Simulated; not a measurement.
# The cost of calculations on BSiN2H5

BSiN2H5 has 9 atoms, and is taken here as neutral and with spin multiplicity 1. A run at the CCSD(T)/def2-TZVP level (160 basis functions) finished in 19 s, on 2 threads of an AMD EPYC 7B13 (Zen 3).

Neighbour distances include: Si–N 1.75 Å, B–Si 2.23 Å, B–N 1.44 Å, Si–H 1.49 Å. Single points, run with an electronic-structure code. Hardware for each run: 2 threads of an AMD EPYC 7B13 (Zen 3).
- PBE0 (def2-TZVPD, 199 functions; also forces): 4.5 s; energy −426.72705 hartree, HOMO–LUMO gap 6.87 eV, dipole 0.52 D
- CCSD(T) (def2-TZVP, 160 functions; 8 frozen orbitals): 19 s; energy −426.26975 hartree, correlation energy −0.67570 hartree

No cost ratio is given, since the runs differ in settings.

Another geometry was used too. Neighbour distances include: Si–N 1.75 Å, B–Si 2.29 Å, B–N 1.43 Å, Si–H 1.46 Å. Single point, run with an electronic-structure code. Settings: def2-SVP (85 functions); no search from other starts. r²SCAN-D4 took 2.1 s on 2 threads of an AMD EPYC 7B13 (Zen 3). Result: energy −426.63785 hartree.

The CCSD(T)/def2-TZVP run was launched with `dft run input.yaml --threads 2 --pin off --max-ram 4350MiB --events-out events.jsonl --progress --plain --runs-dir runs`.

Each time is the wall time of a single run on a host shared with other jobs, which makes it rough. The times of the program are those of a development build of December 2026. Unless noted, its times include a search for a lower state from other starts. The results hold for the settings shown, and need not be converged.
